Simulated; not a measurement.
# The cost of calculations on BSiH2O2F

BSiH2O2F has 7 atoms, and is taken here as neutral and with spin multiplicity 1. A run at the CCSD(T)/def2-TZVPP level (194 basis functions) finished in 67 s, on 2 threads of an Arm Neoverse V2. Every run below took under five minutes.

Neighbour distances include: Si–O 1.68 Å, B–Si 2.07 Å, B–F 1.31 Å, B–O 1.39 Å. Single points, computed with an electronic-structure code. Each one ran with 2 threads of an Arm Neoverse V2.

| Method | Basis | Energy (hartree) | Correlation energy (hartree) | HOMO–LUMO gap (eV) | Dipole (D) | Wall time | Notes |
| --- | --- | --- | --- | --- | --- | --- | --- |
| LDA | def2-TZVPP (194 functions) | −563.04660 | – | 6.57 | – | 1.1 s |  |
| revPBE-D4 | def2-TZVPP (194 functions) | −566.03532 | – | 6.65 | – | 1.9 s |  |
| B97M-V | def2-TZVPP (194 functions) | −566.03956 | – | 7.30 | – | 8.0 s |  |
| r²SCAN-D4 | def2-TZVPP (194 functions) | −566.03060 | – | 7.43 | 2.35 | 4.5 s | also forces |
| HSE06-D4 | def2-TZVPP (194 functions) | −565.75524 | – | 8.40 | – | 2.8 s |  |
| PBE0-D4 | def2-TZVPP (194 functions) | −565.77389 | – | 9.18 | – | 2.6 s |  |
| ωB97X-V | def2-TZVPP (194 functions) | −566.04618 | – | 13.79 | – | 7.5 s |  |
| PBE-QIDH | def2-TZVPP (194 functions) | −565.65506 | – | – | – | 4.9 s | 9 frozen orbitals |
| MP2 | def2-QZVPP (358 functions) | −565.32406 | −0.99108 | – | – | 14 s | 9 frozen orbitals |
| RPA@PBE | def2-TZVPP (194 functions) | −565.65974 | −1.41444 | – | – | 4.7 s | 9 frozen orbitals |
| CCSD(T) | def2-TZVPP (194 functions) | −565.27080 | −0.96028 | – | – | 67 s | 9 frozen orbitals |

At the same numerical settings on the same kind of machine, PBE-QIDH/def2-TZVPP took about 4.5 times as long as LDA/def2-TZVPP, RPA@PBE/def2-TZVPP about 4.3 times and CCSD(T)/def2-TZVPP about 60 times. No ratio to LDA/def2-TZVPP is drawn for r²SCAN-D4/def2-TZVPP or MP2/def2-QZVPP, since the runs differ in settings.

The CCSD(T)/def2-TZVPP run was launched with `dft run in.yaml --threads 2 --pin off --events-out ev --progress --plain --max-ram 4352MiB`.

Each time is the wall time of a single run on a shared host, where other jobs can slow it. The times of the program are those of a development build of December 2026. Unless noted, its times include a search for a lower state from other starts. The results hold for the settings shown, and need not be converged.
